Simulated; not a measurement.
# PNH3SeF at 2 levels of theory: results, times and hardware

PNH3SeF (SMILES N=[PH](F)[SeH]) has 7 atoms, and is taken here as neutral and with spin multiplicity 1. A run at the r²SCAN-D4/def2-SVP level (93 basis functions) needed 1.9 s, on 2 threads of an Arm Neoverse V1.

Neighbour distances include: P–Se 2.25 Å, P–F 1.64 Å, P–N 1.53 Å, Se–H 1.45 Å. Single points, run with an electronic-structure code. Hardware for each run: 2 threads of an Arm Neoverse V1.
- r²SCAN-D4 (def2-SVP, 93 functions; no search from other starts): 1.9 s; energy −2898.69396 hartree
- HF (STO-3G, 40 functions): 0.20 s; energy −2863.85057 hartree

No cost ratio is given, since the runs differ in settings.

The r²SCAN-D4/def2-SVP run was launched with `dft run input.yaml --threads 2 --pin off --max-ram 4350MiB --events-out events.jsonl --progress --plain --runs-dir runs`.

Times are wall-clock times, each measured once on a shared host, where other jobs can slow it. The program was a development build of December 2026, and later builds may differ in speed. Unless noted, its times include a search for a lower state from other starts. Results belong to these settings; their convergence is not shown here.
